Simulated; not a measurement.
# C3H4LiMg at 2 levels of theory: results, times and hardware

C3H4LiMg (SMILES [CH2][C]1[LiH]2[MgH][C]21) has 9 atoms, and is taken here as neutral and with spin multiplicity 2. A run at the r²SCAN-D4/def2-SVP level (89 basis functions) took 6.9 s, on 2 threads of an Arm Neoverse N1. Every run below took under ten seconds.

Neighbour distances include: Mg–C 2.06 Å, Li–Mg 2.76 Å, C–C 1.24 to 1.35 Å, Li–C 2.13 to 2.35 Å. Single points, run with an electronic-structure code. Settings: unrestricted. Each run used 2 threads of an Arm Neoverse N1.
- r²SCAN-D4 (def2-SVP, 89 functions; no search from other starts): 6.9 s; energy −323.90801 hartree
- HF (STO-3G, 33 functions): 0.43 s; energy −318.89529 hartree

No cost ratio is given, since the runs differ in settings. ⟨S²⟩ of the unrestricted determinant reaches 1.05, against 0.75 for a pure spin state.

The r²SCAN-D4/def2-SVP run was launched with `dft run input.yaml --threads 2 --pin off --max-ram 4350MiB --events-out events.jsonl --progress --plain --runs-dir runs`.

Each time is the wall time of a single run on a shared host, where other jobs can slow it. The times of the program are those of a development build of December 2026. Unless noted, its times include a search for a lower state from other starts. Results belong to these settings; their convergence is not shown here.
